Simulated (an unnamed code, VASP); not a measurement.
# O2I: results and run times by method

The system is a crystal of composition O2I. A run at the r²SCAN level (3 atoms, 5×5×5 k mesh) took 18 s in VASP, with 1 MPI rank on an Intel Xeon 6975P-C (Granite Rapids).

Starting cell: 3 atoms, space group I4/mmm, edges of 4.140 Å, angles of 118.1°, 118.1° and 93.2°, 17.16 Å³ per atom. Relaxation of cell and atoms, computed with the unnamed code. Settings: plane waves to 420 eV with PAW; a 6×6×6 k mesh; no spin polarisation; PBE-D3(BJ). Result: relaxed volume 13.55 Å³/atom, no gap.

Another cell: 3 atoms, space group Fm-3m, edges of 4.199 Å, angles of 60°, 17.45 Å³ per atom. Single point, computed with VASP 6.6.1. Settings: plane waves to 520 eV with PAW (I, O); a 5×5×5 k mesh; no spin polarisation. r²SCAN took 18 s with 1 MPI rank on an Intel Xeon 6975P-C (Granite Rapids). Result: no gap, pressure −19.4 GPa.

The time of r²SCAN includes a first step with PBE, which took 4.3 s.

Each step of the r²SCAN run was launched with `mpirun -np 1 vasp_std > vasp.out`.

Each time is the wall time of a single run on a host shared with other jobs, which makes it rough. The unnamed code was a development build of December 2026. The results hold for the settings shown, and need not be converged.
